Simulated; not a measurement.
# Timings for C2H6Cl2S2Zr: PBE, PBE0 and more

C2H6Cl2S2Zr has 13 atoms, and is taken here as neutral and with spin multiplicity 3, which need not be its ground state. A run at the PBE0-D4/def2-TZVP level (286 basis functions) needed 3.0 min, on 4 threads of an Arm Neoverse V1. Every run below took under five minutes.

Neighbour distances include: Zr–Cl 2.37 Å, Zr–S 2.40 Å, Zr–C 2.84 to 2.85 Å, C–S 1.84 Å. Single points, run with an electronic-structure code. Settings: unrestricted; core potential. Hardware for each run: 4 threads of an Arm Neoverse V1.

| Method | Basis | Energy (hartree) | Wall time | Notes |
| --- | --- | --- | --- | --- |
| PBE-D4 | def2-TZVP (286 functions) | −1843.07901 | 30 s | no search from other starts; started from an earlier run |
| r²SCAN-D4 | def2-TZVP (286 functions) | −1843.74356 | 70 s | no search from other starts; started from an earlier run |
| HF | def2-mTZVP (177 functions) | −1839.98013 | 67 s |  |
| PBE0-D4 | def2-TZVP (286 functions) | −1843.19329 | 3.0 min | no search from other starts |

No ratio to PBE-D4/def2-TZVP is drawn for r²SCAN-D4/def2-TZVP or PBE0-D4/def2-TZVP, because of different settings or a start from an earlier run.

The PBE0-D4/def2-TZVP run was launched with `dft run in.yaml --threads 4 --pin off --events-out ev --progress --plain --max-ram 4787MiB`.

Times are wall-clock times, each measured once on a host shared with other jobs, which makes it rough. The program was a development build of December 2026, and later builds may differ in speed. Unless noted, its times include a search for a lower state from other starts. Results belong to these settings; their convergence is not shown here.
